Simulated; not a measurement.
C3H7NO2: results and run times by method

C3H7NO2 (SMILES COC1OC1N) has 13 atoms, and is taken here as neutral and with spin multiplicity 1. A run at the CCSD(T)/def2-SVP level (119 basis functions) finished in 33 s, on 2 threads of an Intel Xeon at 2.5 GHz (Skylake/Cascade Lake). Every run below took under a minute.

Neighbour distances include: C–O 1.38 to 1.47 Å, C–N 1.40 Å, C–C 1.46 Å, N–H 1.02 Å. Single points, run with an electronic-structure code. Hardware for each run: 2 threads of an Intel Xeon at 2.5 GHz (Skylake/Cascade Lake).

Method   Basis                       Energy (hartree)  Correlation energy (hartree)  Wall time  Notes
MP2      def2-TZVPP (284 functions)  −323.11505        −1.18717                      19 s       6 frozen orbitals
CCSD(T)  def2-SVP (119 functions)    −322.57409        −1.02505                      33 s       6 frozen orbitals

No cost ratio is given, since the runs differ in settings.

Another geometry was used too. Neighbour distances include: C–O 1.37 to 1.42 Å, C–N 1.41 Å, C–C 1.46 Å, N–H 1.01 Å. Single point, run with an electronic-structure code. Settings: def2-SVP (119 functions); no search from other starts. r²SCAN-D4 took 3.6 s on 2 threads of an Intel Xeon at 2.5 GHz (Skylake/Cascade Lake). Result: energy −323.25747 hartree, HOMO–LUMO gap 7.87 eV.

The CCSD(T)/def2-SVP run was launched with:
    dft run input.yaml --threads 2 --pin off --max-ram 5220MiB --events-out events.jsonl --progress --plain --runs-dir runs

Each time is the wall time of a single run on a shared host, where other jobs can slow it. The times of the program are those of a development build of December 2026. Unless noted, its times include a search for a lower state from other starts. Results belong to these settings; their convergence is not shown here.
